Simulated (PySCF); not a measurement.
# The cost of calculations on C5H8O2

C5H8O2 (SMILES O=COCC1CC1) has 15 atoms, and is taken here as neutral and with spin multiplicity 1. A TDDFT calculation at the PBE0/def2-SVPD level (210 basis functions) needed 33 s in PySCF, on 1 thread of an Arm Neoverse V1. Every run below took under a minute.

Neighbour distances: C–O 1.20 to 1.44 Å, C–C 1.50 to 1.51 Å, C–H 1.08 to 1.10 Å. NMR calculation, computed with PySCF 2.14.0 (with in-house routines). Settings: 6-31++G** (174 functions); density fitting. WP04 took 24 s on 1 thread of an Intel Xeon Platinum 8488C (Sapphire Rapids). Result: mean C shielding 138.6 ppm, mean H shielding 29.66 ppm, HOMO–LUMO gap 7.11 eV.

Neighbour distances: C–O 1.20 to 1.44 Å, C–C 1.50 to 1.51 Å, C–H 1.08 to 1.10 Å. TDDFT calculation with polarisability, computed with PySCF 2.14.0 (with in-house routines). Settings: def2-SVPD (210 functions); density fitting. PBE0 (6 singlets and 2 triplets) took 33 s on 1 thread of an Arm Neoverse V1. Result: lowest singlet excitation 5.97 eV, HOMO–LUMO gap 8.34 eV.

Each time is the wall time of a single run on a shared host, where other jobs can slow it. Results belong to these settings; their convergence is not shown here.
